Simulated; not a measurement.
How long does RPA@PBE take for VTe2?

VTe2 has 3 atoms, and is taken here as neutral and with spin multiplicity 2. A run at the RPA@PBE/def2-TZVP level (145 basis functions) needed 7.0 s, on 4 threads of an Arm Neoverse V1, building on an earlier run. Every run below took under five minutes.

Neighbour distances: Te–Te 2.76 Å, V–Te 2.57 Å. Single points, computed with an electronic-structure code. Settings: unrestricted; no search from other starts. Hardware for each run: 4 threads of an Arm Neoverse V1.

Method     Basis                      Energy (hartree)  Correlation energy (hartree)  Wall time  Notes
PBE-D4     def2-TZVP (145 functions)  −1479.83750       –                             7.0 s      core potential; started from an earlier run
revPBE-D4  def2-TZVP (145 functions)  −1480.06900       –                             7.5 s      core potential; started from an earlier run
r²SCAN-D4  def2-TZVP (145 functions)  −1480.24645       –                             21 s       core potential; started from an earlier run
HF         STO-3G (72 functions)      −14027.42553      –                             2.8 s
BHLYP-D4   def2-TZVP (145 functions)  −1479.91129       –                             26 s       core potential; started from an earlier run
PBE0-D4    def2-TZVP (145 functions)  −1479.87482       –                             15 s       core potential; started from an earlier run
ωB97M-V    def2-TZVP (145 functions)  −1479.92616       –                             68 s       core potential; started from an earlier run
PBE-QIDH   def2-TZVP (145 functions)  −1479.38610       –                             71 s       13 frozen orbitals; core potential; started from an earlier run
MP2        def2-TZVP (145 functions)  −1478.13864       −1.22140                      24 s       13 frozen orbitals; core potential; started from an earlier run
RPA@PBE    def2-TZVP (145 functions)  −1478.52575       −1.74115                      7.0 s      13 frozen orbitals; core potential; started from an earlier run

No ratio to PBE-D4/def2-TZVP is drawn for the higher levels, because of a start from an earlier run. ⟨S²⟩ of the unrestricted determinant reaches 1.83, against 0.75 for a pure spin state.

The RPA@PBE/def2-TZVP run was launched with:
    dft run in.yaml --threads 4 --pin off --events-out ev --progress --plain --max-ram 3916MiB

Each time is the wall time of a single run on a shared host, where other jobs can slow it. The times of the program are those of a development build of December 2026. Results belong to these settings; their convergence is not shown here.
